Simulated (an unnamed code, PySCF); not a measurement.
# How long does CCSD(T) take for C6H5NO?

C6H5NO (SMILES N#CCC1=CCC1=O) has 13 atoms, and is taken here as neutral and with spin multiplicity 1. A run at the CCSD(T)/def2-SVP level (137 basis functions) took 41 s in the unnamed code, on 2 threads of an Arm Neoverse V2.

Neighbour distances: C–O 1.19 Å, C–N 1.14 Å, C–C 1.34 to 1.54 Å, C–H 1.07 to 1.10 Å. NMR calculations with field gradients, computed with PySCF 2.14.0 (with in-house routines). Settings: pcSseg-1 (161 functions); density fitting. Hardware for each run: 1 thread of an Intel Xeon at 2.6 GHz.
- OLYP (also a triplet excitation): mean C shielding 72.6 ppm, mean H shielding 27.48 ppm, HOMO–LUMO gap 3.40 eV
- PBE0: mean C shielding 71.0 ppm, mean H shielding 27.45 ppm, HOMO–LUMO gap 5.90 eV

Another geometry was used too. Neighbour distances: C–O 1.20 Å, C–N 1.16 Å, C–C 1.35 to 1.56 Å, C–H 1.09 to 1.10 Å. Single points, computed with the unnamed code. Hardware for each run: 2 threads of an Arm Neoverse V2.
- MP2 (def2-TZVPP, 318 functions; 8 frozen orbitals): 14 s; energy −360.85715 hartree, correlation energy −1.34963 hartree
- CCSD(T) (def2-SVP, 137 functions; 8 frozen orbitals): 41 s; energy −360.29109 hartree, correlation energy −1.19550 hartree

No ratio is drawn from the two times, since the runs differ in settings.

Another geometry was used too. Neighbour distances: C–O 1.19 Å, C–N 1.14 Å, C–C 1.34 to 1.54 Å, C–H 1.07 to 1.09 Å. Single point, computed with the unnamed code. Settings: def2-SVP (137 functions); no search from other starts. r²SCAN-D4 took 2.5 s on 2 threads of an Arm Neoverse V2. Result: energy −361.06936 hartree, HOMO–LUMO gap 3.65 eV.

The CCSD(T)/def2-SVP run was launched with `dft run input.yaml --threads 2 --pin off --max-ram 5220MiB --events-out events.jsonl --progress --plain --runs-dir runs`.

Each time is the wall time of a single run on a host shared with other jobs, which makes it rough. The unnamed code was a development build of December 2026, and later builds may differ in speed. Unless noted, its times include a search for a lower state from other starts. Results belong to these settings; their convergence is not shown here.
